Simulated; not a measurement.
The cost of calculations on N3HO2

N3HO2 (SMILES N#[N+][O-].N=O) has 6 atoms, and is taken here as neutral and with spin multiplicity 1. A run at the CCSD(T)/aug-cc-pVDZ level (124 basis functions) needed 35 s, on 1 thread of an Intel Xeon at 2.7 GHz.

Neighbour distances: N–O 1.15 to 1.20 Å, N–N 1.10 Å, N–H 1.06 Å. No bond of normal length joins N2O and NHO, which come within 2.58 Å. Single points, computed with an electronic-structure code. Settings: aug-cc-pVDZ (124 functions). Each run used 1 thread of an Intel Xeon at 2.7 GHz.

Method          Energy (hartree)  Correlation energy (hartree)  Wall time  Notes
PBE-D3(BJ)      −314.87972        –                             2.7 s
SVWN5           −312.82166        –                             1.5 s
B97M-V          −315.12108        –                             6.6 s
r²SCAN-D3(BJ)   −315.03293        –                             3.9 s
HF              −313.51949        –                             1.3 s
B3LYP           −315.18266        –                             3.3 s
PBE0            −314.84738        –                             3.9 s
revPBE0-D3(BJ)  −315.04015        –                             3.3 s
MP2             −314.42670        −0.90720                      5.7 s      5 frozen orbitals
CCSD(T)         −314.46527        −0.94577                      35 s       5 frozen orbitals

On like hardware and at like settings, r²SCAN-D3(BJ) took about 1.4 times as long as PBE-D3(BJ), PBE0 about 1.4 times and MP2 about 2.1 times. No ratio to PBE-D3(BJ) is drawn for CCSD(T), since the runs differ in settings. MP2 gives 96 % of the correlation energy of CCSD(T).

The CCSD(T) run was launched with:
    dft run in.yaml --threads 1 --pin off --max-ram 2610MiB --events-out events.jsonl --progress --plain --runs-dir runs

Times are wall-clock times, each measured once on a host shared with other jobs, which makes it rough. The times of the program are those of a development build of December 2026. Unless noted, its times include a search for a lower state from other starts. Results belong to these settings; their convergence is not shown here.
